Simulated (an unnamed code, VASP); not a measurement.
NaPtN: results and run times by method

The system is a crystal of composition NaPtN. A relaxation of cell and atoms at the r²SCAN+rVV10 level (6 atoms, 8×8×8 k mesh) finished in 2.4 min in the unnamed code, on 2 threads of an Arm Neoverse V2.

Starting cell: 6 atoms, space group R-3m, edges of 10.391 Å, angles of 17.8°, 15.17 Å³ per atom. Relaxation of cell and atoms, run with the unnamed code. Settings: plane waves to 500 eV with PAW; an 8×8×8 k mesh; no spin polarisation. r²SCAN+rVV10 took 2.4 min on 2 threads of an Arm Neoverse V2. Result: relaxed volume 15.67 Å³/atom, no gap.

The cell is the same as at the start above. Single point with forces and stress, computed with VASP 6.6.1. Settings: plane waves to 520 eV with PAW (N, Na_pv, Pt); a 6×6×6 k mesh; no spin polarisation; PBEsol. Result: no gap, pressure 0.1 GPa, largest force 0.061 eV/Å.

The r²SCAN+rVV10 run was launched with:
    dft run input.yaml --threads 2 --pin off --max-ram 2211MiB --backend cpu --events-out ev --progress --plain --runs-dir out

Times are wall-clock times, each measured once on a host shared with other jobs, which makes it rough. The times of the unnamed code are those of a development build of December 2026. Results belong to these settings; their convergence is not shown here.
